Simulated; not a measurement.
# C5H5In: results and run times by method

C5H5In (SMILES C#[C][In]([CH3])[C]#C) has 11 atoms, and is taken here as neutral and with spin multiplicity 1. A run at the CCSD(T)/def2-TZVPP level (275 basis functions) needed 4.3 min, on 4 threads of an AMD EPYC 7B13 (Zen 3). Every run below took under five minutes.

Neighbour distances: In–C 2.09 to 2.13 Å, C–C 1.21 Å, C–H 1.07 to 1.09 Å. Single points, computed with an electronic-structure code. Settings: core potential. Each one ran with 4 threads of an AMD EPYC 7B13 (Zen 3).

| Method | Basis | Energy (hartree) | Correlation energy (hartree) | HOMO–LUMO gap (eV) | Dipole (D) | Wall time | Notes |
| --- | --- | --- | --- | --- | --- | --- | --- |
| BLYP-D4 | def2-TZVPP (275 functions) | −383.50198 | – | 3.96 | – | 2.8 s |  |
| revPBE-D4 | def2-TZVPP (275 functions) | −383.62249 | – | 4.12 | – | 2.5 s |  |
| B97M-V | def2-TZVPP (275 functions) | −383.61059 | – | 4.34 | – | 8.0 s |  |
| r²SCAN-D4 | def2-TZVPP (275 functions) | −383.55411 | – | 4.51 | 1.04 | 4.5 s | also forces |
| HSE06-D4 | def2-TZVPP (275 functions) | −383.34973 | – | 5.23 | – | 4.3 s |  |
| PBE0-D4 | def2-TZVPP (275 functions) | −383.36287 | – | 6.00 | – | 3.9 s |  |
| r²SCANh-D4 | def2-TZVPP (275 functions) | −383.53031 | – | 5.21 | – | 5.5 s |  |
| PBE-QIDH | def2-TZVPP (275 functions) | −383.12376 | – | – | – | 7.0 s | 9 frozen orbitals |
| MP2 | def2-QZVPP (517 functions) | −382.71067 | −1.29394 | – | – | 23 s | 9 frozen orbitals |
| RPA@PBE | def2-TZVPP (275 functions) | −382.98673 | −1.64243 | – | – | 7.5 s | 9 frozen orbitals |
| CCSD(T) | def2-TZVPP (275 functions) | −382.53731 | −1.12980 | – | – | 4.3 min | 9 frozen orbitals |

At the same numerical settings on the same kind of machine, PBE-QIDH/def2-TZVPP took about 2.5 times as long as BLYP-D4/def2-TZVPP, RPA@PBE/def2-TZVPP about 2.7 times and CCSD(T)/def2-TZVPP about 91 times. No ratio to BLYP-D4/def2-TZVPP is drawn for r²SCAN-D4/def2-TZVPP or MP2/def2-QZVPP, since the runs differ in settings.

The CCSD(T)/def2-TZVPP run was launched with `dft run in.yaml --threads 4 --pin off --events-out ev --progress --plain --max-ram 10444MiB`.

Times are wall-clock times, each measured once on a host shared with other jobs, which makes it rough. The times of the program are those of a development build of December 2026. Unless noted, its times include a search for a lower state from other starts. The results hold for the settings shown, and need not be converged.
